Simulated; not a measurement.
# How long does CCSDT(Q) take for GaHOF?

GaHOF has 4 atoms, and is taken here as neutral and with spin multiplicity 4, which need not be its ground state. A run at the CCSDT(Q)/cc-pVTZ level (117 basis functions) took 7.0 min, on one NVIDIA H100 GPU and 2 threads of an AMD EPYC 7R13 (Zen 3). Every run below took under ten minutes.

Neighbour distances: Ga–F 1.76 Å, Ga–O 1.80 Å, O–H 0.96 Å. Single points, run with an electronic-structure code. Settings: unrestricted.

| Method | Basis | Energy (hartree) | Correlation energy (hartree) | Dipole (D) | Wall time | Hardware | Notes |
| --- | --- | --- | --- | --- | --- | --- | --- |
| PBE | cc-pVTZ (117 functions) | −2099.97607 | – | – | 25 s | 1 × NVIDIA H100 + 2 threads, AMD EPYC 7R13 (Zen 3) |  |
| B97M-V | cc-pVTZ (117 functions) | −2099.99910 | – | – | 32 s | 1 × NVIDIA H100 + 2 threads, AMD EPYC 7R13 (Zen 3) |  |
| r²SCAN | cc-pVTZ (117 functions) | −2100.35745 | – | 4.35 | 14 s | 1 × NVIDIA H100 + 2 threads, AMD EPYC 7R13 (Zen 3) | also forces |
| HF | cc-pVTZ (117 functions) | −2098.11140 | – | – | 16 s | 1 thread, AMD EPYC 7R13 (Zen 3) |  |
| B3LYP | cc-pVTZ (117 functions) | −2100.48135 | – | – | 7.0 s | 1 × NVIDIA H100 + 2 threads, AMD EPYC 7R13 (Zen 3) |  |
| PBE0 | cc-pVDZ (60 functions) | −2099.87226 | – | 5.28 | 3.9 s | 1 thread, Arm Neoverse V2 | also forces |
| ωB97M-V | cc-pVDZ (60 functions) | −2100.14163 | – | 5.89 | 17 s | 1 thread, Arm Neoverse V2 | also forces |
| B2PLYP | cc-pVTZ (117 functions) | −2099.91981 | – | – | 9.5 s | 1 × NVIDIA H100 + 2 threads, AMD EPYC 7R13 (Zen 3) | 16 frozen orbitals |
| RPA@PBE | cc-pVTZ (117 functions) | −2098.87717 | −0.88677 | – | 10 s | 1 × NVIDIA H100 + 2 threads, AMD EPYC 7R13 (Zen 3) | 16 frozen orbitals |
| CCSD(T) | cc-pVDZ (60 functions) | −2098.36787 | −0.39464 | – | 33 s | 1 thread, Arm Neoverse V2 | 16 frozen orbitals; also forces |
| CCSDT(Q) | cc-pVTZ (117 functions) | −2098.63316 | −0.52171 | – | 7.0 min | 1 × NVIDIA H100 + 2 threads, AMD EPYC 7R13 (Zen 3) | 16 frozen orbitals |

No ratio to PBE/cc-pVTZ is drawn for the higher levels, because of different hardware or settings or searches for a lower state. A busy host probably lengthened the runs of PBE/cc-pVTZ, B3LYP/cc-pVTZ and B2PLYP/cc-pVTZ.

The CCSDT(Q)/cc-pVTZ run was launched with `dft run in.yaml --threads 2 --pin off --events-out ev --progress --plain --max-ram 24576MiB --backend cuda --devices 0, --max-vram 18GiB`.

Times are wall-clock times, each measured once on a shared host, where other jobs can slow it. Other jobs may have used the GPU too. The program was a development build of December 2026, and later builds may differ in speed. Unless noted, its times include a search for a lower state from other starts. The results hold for the settings shown, and need not be converged.
